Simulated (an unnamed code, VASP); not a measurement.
# What HSE06 cost for Zn8Se7S

The system is a periodic cell of composition Zn8Se7S. A run at the HSE06 level (64 atoms, 1×1×1 shifted k mesh) needed 37 s in the unnamed code, on one NVIDIA GB200 GPU and 8 threads of an Arm Neoverse V2.

Cell: 64 atoms, space group P-42m, edges of 11.197 Å, angles of 90°, 21.94 Å³ per atom. Single point with forces, populations and analysis of states, computed with the unnamed code. Settings: plane waves to 420 eV with PAW; a 1×1×1 shifted k mesh; no spin polarisation; symmetry off. HSE06 took 37 s on one NVIDIA GB200 GPU and 8 threads of an Arm Neoverse V2. Result: gap 3.65 eV, largest force 0.035 eV/Å.

The cell is the same as above. Single point with forces and stress, computed with VASP 6.6.1. Settings: plane waves to 500 eV with PAW (S, Se, Zn); a 1×1×1 shifted k mesh; no spin polarisation; symmetry off. PBEsol result: gap 2.44 eV, pressure 0.2 GPa, largest force 0.017 eV/Å.

The HSE06 run was launched with `dft run in.yaml --threads 8 --pin off --max-ram 118750MiB --runs-dir r --events-out ev --progress --plain --backend cuda --devices 0, --max-vram 170GiB`.

Each time is the wall time of a single run on a shared host, where other jobs can slow it. Other jobs may have used the GPU too. The unnamed code was a development build of December 2026, and later builds may differ in speed. Gaps are read on the k mesh, which can miss the band edges. The results hold for the settings shown, and need not be converged.
